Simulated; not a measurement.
# BGeH5S: results and run times by method

BGeH5S (SMILES [BH2-]1[SH+][GeH2]1) has 8 atoms, and is taken here as neutral and with spin multiplicity 1. A run at the r²SCAN-D4/def2-SVP level (89 basis functions) needed 1.1 s, on 2 threads of an Intel Xeon 6975P-C (Granite Rapids).

Neighbour distances include: Ge–S 2.44 Å, B–Ge 2.09 Å, B–S 1.88 Å, Ge–H 1.54 to 1.55 Å. Single points, run with an electronic-structure code. Each run used 2 threads of an Intel Xeon 6975P-C (Granite Rapids).
- r²SCAN-D4 (def2-SVP, 89 functions; no search from other starts): 1.1 s; energy −2502.58279 hartree, HOMO–LUMO gap 4.20 eV
- HF (STO-3G, 37 functions): 0.18 s; energy −2472.19821 hartree

No cost ratio is given, since the runs differ in settings.

The r²SCAN-D4/def2-SVP run was launched with `dft run input.yaml --threads 2 --pin off --max-ram 4350MiB --events-out events.jsonl --progress --plain --runs-dir runs`.

Each time is the wall time of a single run on a shared host, where other jobs can slow it. The program was a development build of December 2026, and later builds may differ in speed. Unless noted, its times include a search for a lower state from other starts. The results hold for the settings shown, and need not be converged.
